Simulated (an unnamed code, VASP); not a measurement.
# What r²SCAN cost for Au2SnO3

The system is a crystal of composition Au2SnO3. A relaxation of cell and atoms at the r²SCAN+rVV10 level (6 atoms, 12×12×4 k mesh) needed 81 s in the unnamed code, on 2 threads of an AMD EPYC 9R45 (Zen 5).

Starting cell: 6 atoms, space group P3m1, edges of 3.355, 3.355 and 8.313 Å, angles of 90°, 90° and 120°, 13.50 Å³ per atom. Relaxation of cell and atoms, computed with the unnamed code. Settings: plane waves to 500 eV with PAW; a 12×12×4 k mesh; no spin polarisation. r²SCAN+rVV10 took 81 s on 2 threads of an AMD EPYC 9R45 (Zen 5). Result: relaxed volume 13.39 Å³/atom, no gap.

The cell is the same as at the start above. Single point with forces and stress, run with VASP 6.6.1. Settings: plane waves to 520 eV with PAW (Au, O, Sn_d); a 6×6×4 k mesh; no spin polarisation; PBEsol. Result: no gap, pressure 0.1 GPa, largest force 0.037 eV/Å.

The r²SCAN+rVV10 run was launched with `dft run input.yaml --threads 2 --pin off --max-ram 2211MiB --backend cpu --events-out ev --progress --plain --runs-dir out`.

Each time is the wall time of a single run on a host shared with other jobs, which makes it rough. The times of the unnamed code are those of a development build of December 2026. The results hold for the settings shown, and need not be converged.
